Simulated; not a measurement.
Timings for C8H17AsCuNO: PBE, RPA@PBE and more

C8H17AsCuNO has 29 atoms, and is taken here as neutral and with spin multiplicity 1. A run at the RPA@PBE/def2-SVP level (288 basis functions) finished in 21 s, on 4 threads of an Arm Neoverse V2, building on an earlier run. Every run below took under a minute.

Neighbour distances include: Cu–As 2.26 Å, C–As 1.97 Å, Cu–O 2.02 Å, Cu–N 1.90 Å. Single points, run with an electronic-structure code. Settings: no search from other starts. Hardware for each run: 4 threads of an Arm Neoverse V2.

Method     Basis                      Energy (hartree)  Correlation energy (hartree)  HOMO–LUMO gap (eV)  Dipole (D)  Wall time  Notes
PBE-D4     def2-SVP (288 functions)   −4319.57235       –                             2.66                –           7.5 s      started from an earlier run
r²SCAN-D4  def2-TZVP (505 functions)  −4321.44617       –                             2.95                2.90        30 s       started from an earlier run; also forces
HF         STO-3G (103 functions)     −4266.32772       –                             7.37                –           3.6 s
PBE0-D4    def2-SVP (288 functions)   −4319.68546       –                             5.03                –           12 s       started from an earlier run
MP2        def2-SVP (288 functions)   −4316.54712       −2.05514                      –                   –           16 s       28 frozen orbitals; started from an earlier run
RPA@PBE    def2-SVP (288 functions)   −4317.51598       −3.16257                      –                   –           21 s       28 frozen orbitals; started from an earlier run

No ratio to PBE-D4/def2-SVP is drawn for the higher levels, because of different settings or a start from an earlier run.

The RPA@PBE/def2-SVP run was launched with:
    dft run in.yaml --threads 4 --pin off --events-out ev --progress --plain --max-ram 6963MiB

Each time is the wall time of a single run on a host shared with other jobs, which makes it rough. The program was a development build of December 2026, and later builds may differ in speed. The results hold for the settings shown, and need not be converged.
